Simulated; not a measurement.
# Al2F2 at 4 levels of theory: results, times and hardware

Al2F2 has 4 atoms, and is taken here with a charge of +1 and with spin multiplicity 2. A run at the CCSD(T)/def2-TZVPP level (146 basis functions) finished in 27 s, on 4 threads of an Arm Neoverse V1, building on an earlier run.

Neighbour distances: Al–Al 3.00 Å, Al–F 1.66 Å. Single points, run with an electronic-structure code. Settings: unrestricted; no search from other starts; started from an earlier run. Each run used 4 threads of an Arm Neoverse V1.
- PBE-D4 (def2-TZVP, 136 functions): 1.2 s; energy −684.02239 hartree
- r²SCAN-D4 (def2-TZVP, 136 functions): 3.0 s; energy −684.33657 hartree
- PBE0-D4 (def2-TZVP, 136 functions): 1.5 s; energy −684.05479 hartree
- CCSD(T) (def2-TZVPP, 146 functions; 12 frozen orbitals): 27 s; energy −683.29940 hartree, correlation energy −0.62103 hartree

No ratio to PBE-D4/def2-TZVP is drawn for r²SCAN-D4/def2-TZVP, PBE0-D4/def2-TZVP or CCSD(T)/def2-TZVPP, because of different settings or a start from an earlier run. ⟨S²⟩ of the unrestricted determinant reaches 0.94, against 0.75 for a pure spin state.

The CCSD(T)/def2-TZVPP run was launched with `dft run in.yaml --threads 4 --pin off --events-out ev --progress --plain --max-ram 3916MiB`.

Each time is the wall time of a single run on a shared host, where other jobs can slow it. The times of the program are those of a development build of December 2026. Results belong to these settings; their convergence is not shown here.
